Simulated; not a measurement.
# GeSbH3F2 at 2 levels of theory: results, times and hardware

GeSbH3F2 (SMILES [F][SbH]([F])=[GeH2]) has 7 atoms, and is taken here as neutral and with spin multiplicity 1. A run at the r²SCAN-D4/def2-SVP level (101 basis functions) finished in 3.0 s, on 1 thread of an Intel Xeon Platinum 8259CL (Cascade Lake).

Neighbour distances: Ge–Sb 2.71 Å, Sb–F 1.96 to 1.97 Å, Sb–H 1.68 Å, Ge–H 1.59 to 1.60 Å. Single points, computed with an electronic-structure code. Each one ran with 1 thread of an Intel Xeon Platinum 8259CL (Cascade Lake).
- r²SCAN-D4 (def2-SVP, 101 functions; no search from other starts; core potential): 3.0 s; energy −2518.30613 hartree, HOMO–LUMO gap 3.49 eV
- HF (STO-3G, 58 functions): 1.3 s; energy −8500.81503 hartree

No ratio is drawn from the two times, since the runs differ in settings.

The r²SCAN-D4/def2-SVP run was launched with `dft run input.yaml --threads 1 --pin off --max-ram 2610MiB --events-out events.jsonl --progress --plain --runs-dir runs`.

Each time is the wall time of a single run on a host shared with other jobs, which makes it rough. The program was a development build of December 2026, and later builds may differ in speed. Unless noted, its times include a search for a lower state from other starts. Results belong to these settings; their convergence is not shown here.
